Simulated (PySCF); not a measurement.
# What OLYP and PBE0 cost for C6H7OS

C6H7OS (SMILES CC([O-])c1cccs1) has 15 atoms, and is taken here with a charge of −1 and with spin multiplicity 1. An NMR calculation at the PBE0/pcSseg-1 level (178 basis functions) took 33 s in PySCF, on 1 thread of an Arm Neoverse V1. Every run below took under a minute.

Neighbour distances: C–S 1.73 to 1.75 Å, C–O 1.30 Å, C–C 1.36 to 1.58 Å, C–H 1.07 to 1.15 Å. NMR calculations with field gradients and a triplet excitation, run with PySCF 2.14.0 (with in-house routines). Settings: density fitting. Hardware for each run: 1 thread of an Arm Neoverse V1.

| Method | Basis | Mean C shielding (ppm) | Mean H shielding (ppm) | HOMO–LUMO gap (eV) | Wall time | Notes |
| --- | --- | --- | --- | --- | --- | --- |
| OLYP | IGLO-II (231 functions) | 77.1 | 27.80 | 1.82 | 55 s |  |
| PBE0 | pcSseg-1 (178 functions) | 71.6 | 27.40 | 3.79 | 33 s | also fields on a grid |

No cost ratio is given, since the runs differ in settings.

Each time is the wall time of a single run on a host shared with other jobs, which makes it rough. Results belong to these settings; their convergence is not shown here.
